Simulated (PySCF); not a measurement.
# C6H9N: results and run times by method

C6H9N (SMILES C=CN=C(C)C=C) has 16 atoms, and is taken here as neutral and with spin multiplicity 1. A TDDFT calculation at the PBE0/def2-SVPD level (212 basis functions) finished in 23 s in PySCF, on 1 thread of an Arm Neoverse V2.

Neighbour distances: C–N 1.27 to 1.36 Å, C–C 1.33 to 1.50 Å, C–H 1.07 to 1.09 Å. TDDFT calculations with polarisability, computed with PySCF 2.14.0 (with in-house routines). Settings: density fitting. Each run used 1 thread of an Arm Neoverse V2.

| Method | Basis | Lowest singlet excitation (eV) | HOMO–LUMO gap (eV) | Wall time | Notes |
| --- | --- | --- | --- | --- | --- |
| OPBE | pcSseg-1 (164 functions) | 3.24 | 2.89 | 22 s | 6 singlets |
| PW91 | def2-SVPD (212 functions) | 3.16 | 2.83 | 35 s | 6 singlets; also fields on a grid |
| PBE0 | def2-SVPD (212 functions) | 3.64 | 4.90 | 23 s | 6 singlets and 2 triplets |

No ratio to OPBE/pcSseg-1 is drawn for PBE0/def2-SVPD, since the runs differ in settings.

Each time is the wall time of a single run on a host shared with other jobs, which makes it rough. The results hold for the settings shown, and need not be converged.
